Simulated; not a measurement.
# C2H7ISi: results and run times by method

C2H7ISi (SMILES [SiH3]CCI) has 11 atoms, and is taken here as neutral and with spin multiplicity 1. A run at the CCSD(T)/def2-TZVPP level (252 basis functions) needed 4.0 min, on 4 threads of an Arm Neoverse V1. Every run below took under five minutes.

Neighbour distances include: C–I 2.16 Å, Si–C 1.89 Å, C–C 1.51 Å, Si–H 1.49 Å. Single points, computed with an electronic-structure code. Settings: core potential. Each run used 4 threads of an Arm Neoverse V1.

| Method | Basis | Energy (hartree) | Correlation energy (hartree) | HOMO–LUMO gap (eV) | Dipole (D) | Wall time | Notes |
| --- | --- | --- | --- | --- | --- | --- | --- |
| BLYP-D4 | def2-TZVPP (252 functions) | −667.56775 | – | 4.21 | – | 2.4 s |  |
| revPBE-D4 | def2-TZVPP (252 functions) | −667.64183 | – | 4.30 | – | 2.4 s |  |
| B97M-V | def2-TZVPP (252 functions) | −667.57410 | – | 4.78 | – | 12 s |  |
| r²SCAN-D4 | def2-TZVPP (252 functions) | −667.70065 | – | 4.74 | 1.61 | 6.0 s | also forces |
| HSE06-D4 | def2-TZVPP (252 functions) | −667.44450 | – | 5.53 | – | 3.7 s |  |
| PBE0-D4 | def2-TZVPP (252 functions) | −667.45857 | – | 6.30 | – | 3.6 s |  |
| r²SCANh-D4 | def2-TZVPP (252 functions) | −667.68676 | – | 5.48 | – | 6.0 s |  |
| PBE-QIDH | def2-TZVPP (252 functions) | −667.20469 | – | – | – | 7.0 s | 11 frozen orbitals |
| MP2 | def2-QZVPP (476 functions) | −666.64030 | −1.18308 | – | – | 24 s | 11 frozen orbitals |
| RPA@PBE | def2-TZVPP (252 functions) | −666.87247 | −1.47641 | – | – | 7.0 s | 11 frozen orbitals |
| CCSD(T) | def2-TZVPP (252 functions) | −666.46851 | −1.02541 | – | – | 4.0 min | 11 frozen orbitals |

At the same numerical settings on the same kind of machine, PBE-QIDH/def2-TZVPP took about 3.0 times as long as BLYP-D4/def2-TZVPP, RPA@PBE/def2-TZVPP about 3.0 times and CCSD(T)/def2-TZVPP about 100 times. No ratio to BLYP-D4/def2-TZVPP is drawn for r²SCAN-D4/def2-TZVPP or MP2/def2-QZVPP, since the runs differ in settings.

The CCSD(T)/def2-TZVPP run was launched with `dft run in.yaml --threads 4 --pin off --events-out ev --progress --plain --max-ram 10444MiB`.

Each time is the wall time of a single run on a host shared with other jobs, which makes it rough. The program was a development build of December 2026, and later builds may differ in speed. Unless noted, its times include a search for a lower state from other starts. Results belong to these settings; their convergence is not shown here.
